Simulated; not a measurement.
What PBE and MP2 cost for Nb7

Nb7 has 7 atoms, and is taken here with a charge of −1 and with spin multiplicity 3, which need not be its ground state. A run at the MP2/def2-TZVPD level (280 basis functions) finished in 26 s, on 4 threads of an Intel Xeon 6975P-C (Granite Rapids), building on an earlier run. Every run below took under five minutes.

Neighbour distances: Nb–Nb 2.46 to 4.01 Å. Single points, computed with an electronic-structure code. Settings: def2-TZVPD (280 functions); unrestricted; no search from other starts; core potential; started from an earlier run. Hardware for each run: 4 threads of an Intel Xeon 6975P-C (Granite Rapids).

Method     Energy (hartree)  Correlation energy (hartree)  Wall time  Notes
LDA        −398.25938        –                             14 s
PBE-D4     −399.10605        –                             16 s
r²SCAN-D4  −399.05490        –                             80 s
PBE0-D4    −398.72604        –                             1.8 min
B2PLYP     −398.28117        –                             62 s       no frozen orbitals
MP2        −397.01630        −2.78569                      26 s       no frozen orbitals

No ratio to PBE-D4 is drawn for the higher levels, because of a start from an earlier run. The highest filled level lies above zero in at least one run, where the extra charge is then held only by the finite basis. ⟨S²⟩ of the unrestricted determinant reaches 10.40, against 2.00 for a pure spin state.

The MP2 run was launched with:
    dft run in.yaml --threads 4 --pin off --events-out ev --progress --plain --max-ram 4787MiB

Each time is the wall time of a single run on a host shared with other jobs, which makes it rough. The program was a development build of December 2026, and later builds may differ in speed. Results belong to these settings; their convergence is not shown here.
